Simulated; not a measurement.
# Timings for C5H6F2NS: r²SCAN, CCSD(T) and more

C5H6F2NS (SMILES C[n+]1ccsc1C(F)F) has 15 atoms, and is taken here with a charge of +1 and with spin multiplicity 1. A run at the CCSD(T)/def2-SVP level (160 basis functions) finished in 1.9 min, on 4 threads of an Arm Neoverse N1. Every run below took under five minutes.

Neighbour distances include: C–S 1.70 to 1.72 Å, C–F 1.35 Å, C–N 1.34 to 1.48 Å, C–C 1.36 to 1.52 Å. Single points, computed with an electronic-structure code. Each run used 4 threads of an Arm Neoverse N1.
- MP2 (def2-TZVPP, 374 functions; 13 frozen orbitals): 25 s; energy −845.29842 hartree, correlation energy −1.66764 hartree
- CCSD(T) (def2-SVP, 160 functions; 13 frozen orbitals): 1.9 min; energy −844.38540 hartree, correlation energy −1.42197 hartree

No ratio is drawn from the two times, since the runs differ in settings.

Another geometry was used too. Neighbour distances include: C–S 1.70 to 1.71 Å, C–F 1.35 Å, C–N 1.33 to 1.44 Å, C–C 1.36 to 1.51 Å. Single point, computed with an electronic-structure code. Settings: def2-SVP (160 functions); no search from other starts. r²SCAN-D4 took 4.2 s on 4 threads of an Arm Neoverse N1. Result: energy −845.79829 hartree.

The CCSD(T)/def2-SVP run was launched with `dft run input.yaml --threads 4 --pin off --max-ram 7830MiB --events-out events.jsonl --progress --plain --runs-dir runs`.

Times are wall-clock times, each measured once on a host shared with other jobs, which makes it rough. The times of the program are those of a development build of December 2026. Unless noted, its times include a search for a lower state from other starts. Results belong to these settings; their convergence is not shown here.
